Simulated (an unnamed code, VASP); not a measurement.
# How long does G₀W₀@r²SCAN take for Ac2O3?

The system is a crystal of composition Ac2O3. A run at the G₀W₀@r²SCAN level (5 atoms, 4×4×2 k mesh) finished in 15 min in VASP, with 1 MPI rank on an Intel Xeon Platinum 8488C (Sapphire Rapids).

Cell: 5 atoms, space group P-3m1, edges of 4.083, 4.083 and 6.292 Å, angles of 90°, 90° and 120°, 18.16 Å³ per atom. Single points, run with VASP 6.6.1. Settings: a 4×4×2 k mesh; no spin polarisation.

| Method | Basis | Gap (eV) | Pressure (GPa) | Largest force (eV/Å) | Wall time | Hardware | Notes |
| --- | --- | --- | --- | --- | --- | --- | --- |
| PBE | PAW (Ac, O), 600 eV | 3.61 | 2.1 | 0.016 | 31 s | 1 MPI rank, AMD EPYC 7R13 (Zen 3) | also forces and stress |
| r²SCAN | PAW (Ac, O), 800 eV | 4.13 | 1.1 | 0.021 | 2.7 min | 1 MPI rank, AMD EPYC 7R13 (Zen 3) | also forces and stress |
| G₀W₀@r²SCAN | PAW (Ac, O_GW), 500 eV | 4.72 | – | – | 15 min | 1 MPI rank, Intel Xeon Platinum 8488C (Sapphire Rapids) | 361 bands; screening to 140 eV; PRECFOCK = Fast |

No ratio to PBE is drawn for r²SCAN or G₀W₀@r²SCAN, since the runs differ in hardware or settings. The 4.72 eV of G₀W₀@r²SCAN is a quasiparticle gap; its starting point has 4.13 eV. The time of r²SCAN includes a first step with PBE, which took 41 s. Of the 15 min for G₀W₀@r²SCAN, the GW step itself took 9.7 min. A busy host probably lengthened the run of r²SCAN.

The cell is the same as above. Single points with forces, stress, populations and fields on a grid, computed with the unnamed code. Settings: plane waves to 600 eV with PAW; a 4×4×2 k mesh; no spin polarisation. Each one ran with 8 threads of an Arm Neoverse V1.

| Method | Gap (eV) | Pressure (GPa) | Largest force (eV/Å) | Notes |
| --- | --- | --- | --- | --- |
| PBE | 3.61 | 2.3 | 0.011 |  |
| dielectric-dependent PBE hybrid | 5.44 | 0.2 | 0.109 | also DOS |

From PBE to dielectric-dependent PBE hybrid the gap goes from 3.61 to 5.44 eV.

The starting cell is the same as above. Relaxation at fixed volume, computed with the unnamed code. Settings: plane waves to 600 eV with PAW; a 6×6×4 k mesh; no spin polarisation. r²SCAN-D4 result: gap 4.14 eV.

Each step of the G₀W₀@r²SCAN run was launched with `mpirun -np 1 vasp_std > vasp.out`.

Each time is the wall time of a single run on a shared host, where other jobs can slow it. Gaps are read on the k mesh, which can miss the band edges. Results belong to these settings; their convergence is not shown here.
